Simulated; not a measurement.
# C2H5FO2Si at 8 levels of theory: results, times and hardware

C2H5FO2Si (SMILES O=C[SiH](O)CF) has 11 atoms, and is taken here as neutral and with spin multiplicity 1. A run at the CCSD(T)/def2-TZVPP level (267 basis functions) took 4.6 min, on 4 threads of an Arm Neoverse V2. Every run below took under five minutes.

Neighbour distances include: Si–O 1.64 Å, Si–C 1.89 to 1.92 Å, C–F 1.39 Å, C–O 1.21 Å. Single points, run with an electronic-structure code. Hardware for each run: 4 threads of an Arm Neoverse V2.

| Method | Basis | Energy (hartree) | Correlation energy (hartree) | HOMO–LUMO gap (eV) | Dipole (D) | Wall time | Notes |
| --- | --- | --- | --- | --- | --- | --- | --- |
| PBE-D4 | def2-TZVPP (267 functions) | −618.67730 | – | 2.84 | 0.57 | 2.5 s | also forces |
| r²SCAN-D4 | def2-TZVPP (267 functions) | −618.98807 | – | 3.30 | 0.60 | 4.7 s | also forces |
| PBE0-D4 | def2-TZVPP (267 functions) | −618.70685 | – | 5.47 | – | 3.1 s |  |
| ωB97M-V | def2-TZVPP (267 functions) | −619.05348 | – | 10.07 | 0.60 | 12 s | also forces |
| ωB97X-V | def2-TZVPP (267 functions) | −619.02174 | – | 10.27 | – | 8.0 s |  |
| B2PLYP | def2-TZVPP (267 functions) | −618.83749 | – | – | – | 6.5 s | 10 frozen orbitals |
| MP2 | def2-QZVPP (505 functions) | −618.19555 | −1.25132 | – | – | 27 s | 10 frozen orbitals |
| CCSD(T) | def2-TZVPP (267 functions) | −618.15383 | −1.23376 | – | – | 4.6 min | 10 frozen orbitals |

At the same numerical settings on the same kind of machine, r²SCAN-D4/def2-TZVPP took about 1.8 times as long as PBE-D4/def2-TZVPP, and ωB97M-V/def2-TZVPP about 4.7 times. No ratio to PBE-D4/def2-TZVPP is drawn for the other higher levels, since the runs differ in settings.

The CCSD(T)/def2-TZVPP run was launched with `dft run in.yaml --threads 4 --pin off --events-out ev --progress --plain --max-ram 10444MiB`.

Each time is the wall time of a single run on a shared host, where other jobs can slow it. The program was a development build of December 2026, and later builds may differ in speed. Unless noted, its times include a search for a lower state from other starts. Results belong to these settings; their convergence is not shown here.
